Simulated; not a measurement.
# Timings for NaMoO3: PBE and r²SCAN

The system is a crystal of composition NaMoO3. A relaxation of cell and atoms at the r²SCAN level (10 atoms, 6×6×6 k mesh) needed 48 s, on 1 thread of a virtual AMD Turin (Zen 5). Every run below took under five minutes.

Starting cell: 10 atoms, space group R3c, edges of 5.541 Å, angles of 59.8°, 11.98 Å³ per atom. Relaxations of cell and atoms, run with an electronic-structure code. Settings: a 6×6×6 k mesh; no spin polarisation.
- PBE (plane waves to 420 eV with PAW): 1.7 min on 1 thread of an Arm Neoverse V2; relaxed volume 11.75 Å³/atom, no gap
- r²SCAN (plane waves to 500 eV with PAW): 48 s on 1 thread of a virtual AMD Turin (Zen 5); relaxed volume 11.37 Å³/atom, no gap

No cost ratio is given, since the runs differ in hardware and settings.

The r²SCAN run was launched with `dft run input.yaml --threads 1 --pin off --max-ram 3072MiB --backend cpu --events-out ev --progress --plain --runs-dir out`.

Times are wall-clock times, each measured once on a host shared with other jobs, which makes it rough. The times of the program are those of a development build of December 2026. Results belong to these settings; their convergence is not shown here.
